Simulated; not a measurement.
# The cost of calculations on C2H3BZn

C2H3BZn has 7 atoms, and is taken here as neutral and with spin multiplicity 1. A run at the CCSD(T)/def2-TZVP level (159 basis functions) took 2.0 min, on 2 threads of an Arm Neoverse N1.

Neighbour distances include: Zn–B 2.03 Å, C–C 1.31 Å, B–C 1.39 Å, C–H 1.08 to 1.09 Å. Single points, run with an electronic-structure code. Each one ran with 2 threads of an Arm Neoverse N1.
- r²SCAN-D4 (def2-SVP, 88 functions; no search from other starts): 2.5 s; energy −1881.73816 hartree
- HF (STO-3G, 36 functions): 1.4 s; energy −1858.06652 hartree

No cost ratio is given, since the runs differ in settings.

Another geometry was used too. Neighbour distances include: Zn–B 2.28 Å, C–C 1.33 Å, B–C 1.38 Å, C–H 1.10 Å. Single point, run with an electronic-structure code. Settings: def2-TZVP (159 functions). CCSD(T) (8 frozen orbitals) took 2.0 min on 2 threads of an Arm Neoverse N1. Result: energy −1880.94677 hartree, correlation energy −1.06105 hartree.

The CCSD(T)/def2-TZVP run was launched with `dft run input.yaml --threads 2 --pin off --max-ram 4350MiB --events-out events.jsonl --progress --plain --runs-dir runs`.

Each time is the wall time of a single run on a host shared with other jobs, which makes it rough. The times of the program are those of a development build of December 2026. Unless noted, its times include a search for a lower state from other starts. The results hold for the settings shown, and need not be converged.
